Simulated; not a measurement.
# Timings for GaAsH: PBE, CCSDTQ and more

GaAsH has 3 atoms, and is taken here with a charge of +1 and with spin multiplicity 3, which need not be its ground state. A run at the CCSDTQ/cc-pVDZ level (59 basis functions) finished in 17 s, on one NVIDIA H100 GPU and 2 threads of an AMD EPYC 7R13 (Zen 3).

Neighbour distances: Ga–As 2.56 Å, As–H 1.54 Å. Single points, run with an electronic-structure code. Settings: unrestricted.

| Method | Basis | Energy (hartree) | Correlation energy (hartree) | Wall time | Hardware | Notes |
| --- | --- | --- | --- | --- | --- | --- |
| PBE | cc-pVDZ (59 functions) | −4160.34290 | – | 1.7 s | 1 thread, AMD EPYC 7R13 (Zen 3) |  |
| r²SCAN | cc-pVDZ (59 functions) | −4160.94020 | – | 4.4 s | 1 thread, AMD EPYC 7R13 (Zen 3) | also forces |
| HF | cc-pVDZ (59 functions) | −4157.72420 | – | 1.8 s | 1 thread, AMD EPYC 7R13 (Zen 3) |  |
| B3LYP | cc-pVDZ (59 functions) | −4161.06536 | – | 2.4 s | 1 thread, AMD EPYC 7R13 (Zen 3) |  |
| PBE0 | cc-pVDZ (59 functions) | −4160.44521 | – | 3.0 s | 1 thread, AMD EPYC 7R13 (Zen 3) | also forces |
| r²SCAN0 | cc-pVDZ (59 functions) | −4160.90414 | – | 4.9 s | 1 thread, AMD EPYC 7R13 (Zen 3) |  |
| B2PLYP | cc-pVDZ (59 functions) | −4160.13688 | – | 2.6 s | 1 thread, AMD EPYC 7R13 (Zen 3) | 28 frozen orbitals |
| RPA@PBE | cc-pVDZ (59 functions) | −4157.92530 | −0.23453 | 2.1 s | 1 thread, AMD EPYC 7R13 (Zen 3) | 28 frozen orbitals |
| CCSD(T) | cc-pVDZ (59 functions) | −4157.86662 | −0.14241 | 6.5 s | 1 thread, AMD EPYC 7R13 (Zen 3) | 28 frozen orbitals; also forces |
| CCSD(T) | cc-pVTZ (100 functions) | −4158.03806 | −0.16998 | 19 s | 1 thread, AMD EPYC 7R13 (Zen 3) | 28 frozen orbitals; also forces |
| CCSDT(Q) | cc-pVDZ (59 functions) | −4157.86773 | −0.14353 | 11 s | 1 thread, AMD EPYC 7R13 (Zen 3) | 28 frozen orbitals |
| CCSDTQ | cc-pVDZ (59 functions) | −4157.86775 | −0.14354 | 17 s | 1 × NVIDIA H100 + 2 threads, AMD EPYC 7R13 (Zen 3) | 28 frozen orbitals |

No ratio to PBE/cc-pVDZ is drawn for the higher levels, because of different hardware or settings or searches for a lower state. CCSDTQ/cc-pVDZ lies 1.13 millihartree below CCSD(T)/cc-pVDZ.

The CCSDTQ/cc-pVDZ run was launched with `dft run in.yaml --threads 2 --pin off --events-out ev --progress --plain --max-ram 24576MiB --backend cuda --devices 0, --max-vram 18GiB`.

Each time is the wall time of a single run on a host shared with other jobs, which makes it rough. Other jobs may have used the GPU too. The program was a development build of December 2026, and later builds may differ in speed. Unless noted, its times include a search for a lower state from other starts. The results hold for the settings shown, and need not be converged.
